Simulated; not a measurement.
# CH6FGaSi at 2 levels of theory: results, times and hardware

CH6FGaSi (SMILES C[SiH](F)[GaH2]) has 10 atoms, and is taken here as neutral and with spin multiplicity 3, which need not be its ground state. A run at the ωB97/def2-SVPD level (153 basis functions) finished in 29 s, on 4 threads of an Arm Neoverse V1.

Neighbour distances include: Ga–Si 2.54 Å, Si–F 1.69 Å, Si–C 1.96 Å, Ga–H 1.65 to 1.66 Å. The geometry need not be a minimum. Single point, computed with an electronic-structure code. Settings: def2-SVP (108 functions); unrestricted. r²SCAN0 took 21 s on 4 threads of an Arm Neoverse V1. Result: energy −2355.21509 hartree.

Another geometry was used too. Neighbour distances include: Ga–Si 2.23 Å, Si–F 1.49 Å, Si–C 1.72 Å, Ga–H 1.45 Å. The geometry need not be a minimum. Single point with forces, run with an electronic-structure code. Settings: def2-SVPD (153 functions); unrestricted. ωB97 took 29 s on 4 threads of an Arm Neoverse V1. Result: energy −2355.42110 hartree, dipole 2.92 D.

The ωB97/def2-SVPD run was launched with `dft run in.yaml --threads 4 --pin off --events-out ev --progress --plain --max-ram 10444MiB`.

Each time is the wall time of a single run on a shared host, where other jobs can slow it. The program was a development build of December 2026, and later builds may differ in speed. Unless noted, its times include a search for a lower state from other starts. The results hold for the settings shown, and need not be converged.
